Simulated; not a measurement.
Timings for CH3BN2O: LDA, CCSD(T) and more

CH3BN2O (SMILES N=C1OB1N) has 8 atoms, and is taken here as neutral and with spin multiplicity 1. A run at the CCSD(T)/def2-TZVPP level (197 basis functions) finished in 92 s, on 2 threads of an Arm Neoverse V1. Every run below took under five minutes.

Neighbour distances include: C–O 1.42 Å, C–N 1.24 Å, B–O 1.38 Å, B–N 1.38 Å. Single points, computed with an electronic-structure code. Hardware for each run: 2 threads of an Arm Neoverse V1.

Method     Basis                       Energy (hartree)  Correlation energy (hartree)  HOMO–LUMO gap (eV)  Dipole (D)  Wall time  Notes
LDA        def2-TZVPP (197 functions)  −247.57332        –                             4.40                –           1.2 s
revPBE-D4  def2-TZVPP (197 functions)  −249.56734        –                             4.54                –           2.1 s
B97M-V     def2-TZVPP (197 functions)  −249.59268        –                             5.17                –           9.5 s
r²SCAN-D4  def2-TZVPP (197 functions)  −249.48708        –                             4.96                4.90        4.8 s      also forces
HSE06-D4   def2-TZVPP (197 functions)  −249.32431        –                             6.16                –           3.1 s
LC-ωPBE    def2-TZVPP (197 functions)  −249.45070        –                             12.14               –           2.6 s
PBE0-D4    def2-TZVPP (197 functions)  −249.33689        –                             6.96                –           2.9 s
PBE-QIDH   def2-TZVPP (197 functions)  −249.28970        –                             –                   –           5.5 s      5 frozen orbitals
MP2        def2-QZVPP (375 functions)  −249.14649        −0.95016                      –                   –           19 s       5 frozen orbitals
RPA@PBE    def2-TZVPP (197 functions)  −249.50502        −1.37373                      –                   –           5.5 s      5 frozen orbitals
CCSD(T)    def2-TZVPP (197 functions)  −249.12473        −0.93984                      –                   –           92 s       5 frozen orbitals

With matching settings and hardware, PBE-QIDH/def2-TZVPP took about 4.6 times as long as LDA/def2-TZVPP, RPA@PBE/def2-TZVPP about 4.6 times and CCSD(T)/def2-TZVPP about 76 times. No ratio to LDA/def2-TZVPP is drawn for r²SCAN-D4/def2-TZVPP or MP2/def2-QZVPP, since the runs differ in settings.

The CCSD(T)/def2-TZVPP run was launched with:
    dft run in.yaml --threads 2 --pin off --events-out ev --progress --plain --max-ram 4352MiB

Each time is the wall time of a single run on a host shared with other jobs, which makes it rough. The program was a development build of December 2026, and later builds may differ in speed. Unless noted, its times include a search for a lower state from other starts. Results belong to these settings; their convergence is not shown here.
